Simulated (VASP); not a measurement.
# How long does r²SCAN take for CeSe?

The system is a crystal of composition CeSe. A run at the r²SCAN level (2 atoms, 11×11×11 k mesh) finished in 13 min in VASP, with 1 MPI rank on an Intel Xeon Platinum 8488C (Sapphire Rapids).

Cell: 2 atoms, space group Fm-3m, edges of 4.230 Å, angles of 60°, 26.76 Å³ per atom. Single points, computed with VASP 6.6.1. Settings: plane waves to 500 eV with PAW (Ce, Se); no spin polarisation.
- PBE (4×4×4 mesh): 8.7 s with 1 MPI rank on an Intel Xeon Platinum 8488C (Sapphire Rapids); no gap, pressure −2.1 GPa
- PBEsol+U (6×6×6 mesh; U = 6 eV on Ce): 11 s with 1 MPI rank on an Intel Xeon Platinum 8559C (Emerald Rapids); no gap, pressure −7.0 GPa

No cost ratio is given, since the runs differ in hardware and settings.

Another cell: 2 atoms, space group Fm-3m, edges of 4.272 Å, angles of 60°, 27.57 Å³ per atom. Single point with populations and field gradients, run with VASP 6.6.1. Settings: plane waves to 800 eV with PAW (Ce, Se); an 11×11×11 k mesh; spin-polarised. r²SCAN took 13 min with 1 MPI rank on an Intel Xeon Platinum 8488C (Sapphire Rapids). Result: no gap, pressure −2.7 GPa, net moment 1.15 μB.

The time of r²SCAN includes a first step with PBE, which took 2.9 min.

Each step of the r²SCAN run was launched with `mpirun -np 1 vasp_std > vasp.out`.

Times are wall-clock times, each measured once on a host shared with other jobs, which makes it rough. The 4×4×4 mesh is coarse, and a denser one would cost more. Some runs may not have reached the lowest state. Results belong to these settings; their convergence is not shown here.
